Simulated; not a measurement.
# How long does CCSD(T) take for CH2BrMgSi?

CH2BrMgSi has 6 atoms, and is taken here with a charge of +1 and with spin multiplicity 1. A run at the CCSD(T)/def2-TZVP level (160 basis functions) took 56 s, on 2 threads of an Arm Neoverse V2.

Neighbour distances include: Si–Br 2.81 Å, Mg–Br 2.40 Å, Mg–Si 3.01 Å, Si–C 1.74 Å. Single points, computed with an electronic-structure code. Each run used 2 threads of an Arm Neoverse V2.

| Method | Basis | Energy (hartree) | Wall time | Notes |
| --- | --- | --- | --- | --- |
| r²SCAN-D4 | def2-SVP (92 functions) | −3102.16292 | 1.6 s | no search from other starts |
| HF | STO-3G (43 functions) | −3065.75557 | 0.16 s |  |

No ratio is drawn from the two times, since the runs differ in settings.

Another geometry was used too. Neighbour distances include: Si–Br 2.35 Å, Mg–Br 2.61 Å, Mg–Si 2.80 Å, Si–C 1.70 Å. Single point, run with an electronic-structure code. Settings: def2-TZVP (160 functions). CCSD(T) (16 frozen orbitals) took 56 s on 2 threads of an Arm Neoverse V2. Result: energy −3100.54667 hartree, correlation energy −0.78303 hartree.

The CCSD(T)/def2-TZVP run was launched with `dft run input.yaml --threads 2 --pin off --max-ram 4350MiB --events-out events.jsonl --progress --plain --runs-dir runs`.

Each time is the wall time of a single run on a shared host, where other jobs can slow it. The program was a development build of December 2026, and later builds may differ in speed. Unless noted, its times include a search for a lower state from other starts. The results hold for the settings shown, and need not be converged.
